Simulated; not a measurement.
# How long does PBE0 take for Si47H50?

Si47H50 has 97 atoms, and is taken here with a charge of +1 and with spin multiplicity 2. A run at the PBE0-D4/def2-SVP level (1096 basis functions) took 52 s, on one NVIDIA H100 GPU and 11 threads of an AMD EPYC 7R13 (Zen 3). Every run below took under a minute.

Neighbour distances: Si–Si 2.35 to 2.36 Å, Si–H 1.49 to 1.50 Å. Single points, computed with an electronic-structure code. Settings: def2-SVP (1096 functions); unrestricted; no search from other starts; density fitting. Each run used one NVIDIA H100 GPU and 11 threads of an AMD EPYC 7R13 (Zen 3).

| Method | Energy (hartree) | Wall time | Notes |
| --- | --- | --- | --- |
| LDA | −13578.08893 | 14 s | started from an earlier run |
| PBE-D4 | −13625.86647 | 16 s | started from an earlier run |
| PBE0-D4 | −13627.22813 | 52 s |  |

No ratio to PBE-D4 is drawn for PBE0-D4, since the runs differ in settings.

The PBE0-D4 run was launched with `dft run in.yaml --threads 11 --pin off --events-out ev --progress --plain --max-ram 166912MiB --backend cuda --devices 0, --max-vram 75GiB`.

Each time is the wall time of a single run on a shared host, where other jobs can slow it. The times of the program are those of a development build of December 2026. Results belong to these settings; their convergence is not shown here.
